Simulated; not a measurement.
# Timings for Ga63P63O: PBE, HSE06 and more

The system is a supercell of composition Ga63P63O with a charge of −1 per cell. A run at the HSE06 level (127 atoms, 1×1×1 shifted k mesh) finished in 6.8 min, on one NVIDIA H100 GPU and 4 threads of an AMD EPYC 7R13 (Zen 3), building on an earlier run.

Cell: 127 atoms, edges of 15.420 Å, angles of 60°, 20.41 Å³ per atom. Single points with forces, computed with an electronic-structure code. Settings: spin-polarised; total moment held. Each run used one NVIDIA H100 GPU and 4 threads of an AMD EPYC 7R13 (Zen 3).
- PBE (plane waves to 420 eV with PAW (an earlier set); 1×1×1 shifted mesh; started from an earlier run): 10 s; gap 0.10 eV, largest force 0.015 eV/Å, net moment 1.00 μB
- r²SCAN (plane waves to 500 eV with PAW (an earlier set); 2×2×2 shifted mesh): 51 s; no gap, largest force 0.259 eV/Å, net moment 1.00 μB
- HSE06 (plane waves to 420 eV with PAW (an earlier set); 1×1×1 shifted mesh; started from an earlier run; also populations, field gradients and analysis of states): 6.8 min; gap 0.54 eV, largest force 0.227 eV/Å, net moment 1.00 μB

No ratio to PBE is drawn for r²SCAN or HSE06, since the runs differ in settings. The gap is 0.44 eV wider with HSE06 than with PBE. At one k point in this cell, the results of HSE06 may be off.

Times are wall-clock times, each measured once on a shared host, where other jobs can slow it. Other jobs may have used the GPU too. The times of the program are those of a development build of December 2026. With spin, its times can include a search for a lower state. Gaps lie between the cell's highest filled and lowest empty level on the k mesh. The results hold for the settings shown, and need not be converged.
